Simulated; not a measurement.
# What PBE and r²SCAN cost for MgAg2Al

The system is a crystal of composition MgAg2Al. A relaxation of cell and atoms at the r²SCAN level (4 atoms, 12×12×12 k mesh) needed 57 s, on 1 thread of an Arm Neoverse V2. Every run below took under a minute.

Starting cell: 4 atoms, space group Fm-3m, edges of 4.564 Å, angles of 60°, 16.81 Å³ per atom. Relaxations of cell and atoms, computed with an electronic-structure code. Settings: a 12×12×12 k mesh; no spin polarisation.
- PBE (plane waves to 420 eV with PAW): 28 s on 1 thread of an Intel Xeon Platinum 8259CL (Cascade Lake); relaxed volume 17.36 Å³/atom, no gap
- r²SCAN (plane waves to 500 eV with PAW): 57 s on 1 thread of an Arm Neoverse V2; relaxed volume 16.84 Å³/atom, no gap

No cost ratio is given, since the runs differ in hardware and settings.

The r²SCAN run was launched with `dft run input.yaml --threads 1 --pin off --max-ram 2560MiB --backend cpu --events-out ev --progress --plain --runs-dir out`.

Times are wall-clock times, each measured once on a host shared with other jobs, which makes it rough. The program was a development build of December 2026, and later builds may differ in speed. Results belong to these settings; their convergence is not shown here.
